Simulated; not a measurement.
# Li6TiNb8O24: results and run times by method

The system is a supercell of composition Li6TiNb8O24 with a charge of +2 per cell. A run at the HSE06 level (39 atoms, 1×1×1 shifted k mesh) needed 25 s, on 8 threads of an Intel Xeon Platinum 8488C (Sapphire Rapids).

Cell: 39 atoms, edges of 5.550, 11.101 and 11.101 Å, angles of 55.7°, 11.18 Å³ per atom. Single points with forces, run with an electronic-structure code. Settings: no spin polarisation. Each run used 8 threads of an Intel Xeon Platinum 8488C (Sapphire Rapids).

| Method | Basis | k mesh | Gap (eV) | Largest force (eV/Å) | Wall time |
| --- | --- | --- | --- | --- | --- |
| PBE | PAW (an earlier set), 420 eV | 2×2×2 shifted | 3.22 | 0.094 | 4.5 s |
| r²SCAN | PAW (an earlier set), 500 eV | 1×1×1 shifted | 3.66 | 0.201 | 8.1 s |
| HSE06 | PAW (an earlier set), 420 eV | 1×1×1 shifted | 4.79 | 0.576 | 25 s |

No ratio to PBE is drawn for r²SCAN or HSE06, since the runs differ in settings.

The HSE06 run was launched with `dft run input.yaml --threads 8 --pin off --max-ram 18841MiB --backend cpu --events-out ev --progress --plain --runs-dir out`.

Each time is the wall time of a single run on a shared host, where other jobs can slow it. The times of the program are those of a development build of December 2026. Gaps lie between the cell's highest filled and lowest empty level on the k mesh. The 1×1×1 and 2×2×2 meshes are coarse, and a denser one would cost more. Results belong to these settings; their convergence is not shown here.
